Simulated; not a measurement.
# Timings for C2H9NSi3: r²SCAN, CCSD(T) and more

C2H9NSi3 (SMILES C#C[Si](N)([SiH3])[SiH3]) has 15 atoms, and is taken here as neutral and with spin multiplicity 1. A run at the CCSD(T)/def2-SVP level (141 basis functions) finished in 18 s, on 2 threads of an Intel Xeon Platinum 8375C (Ice Lake). Every run below took under a minute.

Neighbour distances include: Si–Si 2.35 to 2.36 Å, Si–N 1.74 Å, Si–C 1.84 Å, C–C 1.22 Å. Single points, run with an electronic-structure code. Each one ran with 2 threads of an Intel Xeon Platinum 8375C (Ice Lake).
- MP2 (def2-TZVPP, 345 functions; 18 frozen orbitals): 14 s; energy −1003.16645 hartree, correlation energy −0.88911 hartree
- CCSD(T) (def2-SVP, 141 functions; 18 frozen orbitals): 18 s; energy −1002.63275 hartree, correlation energy −0.82292 hartree

No ratio is drawn from the two times, since the runs differ in settings.

Another geometry was used too. Neighbour distances include: Si–Si 2.32 to 2.34 Å, Si–N 1.74 Å, Si–C 1.86 Å, C–C 1.20 Å. Single point, run with an electronic-structure code. Settings: def2-SVP (141 functions); no search from other starts. r²SCAN-D4 took 2.2 s on 2 threads of an Intel Xeon Platinum 8375C (Ice Lake). Result: energy −1004.26906 hartree, HOMO–LUMO gap 4.62 eV.

The CCSD(T)/def2-SVP run was launched with `dft run input.yaml --threads 2 --pin off --max-ram 5220MiB --events-out events.jsonl --progress --plain --runs-dir runs`.

Each time is the wall time of a single run on a shared host, where other jobs can slow it. The program was a development build of December 2026, and later builds may differ in speed. Unless noted, its times include a search for a lower state from other starts. The results hold for the settings shown, and need not be converged.
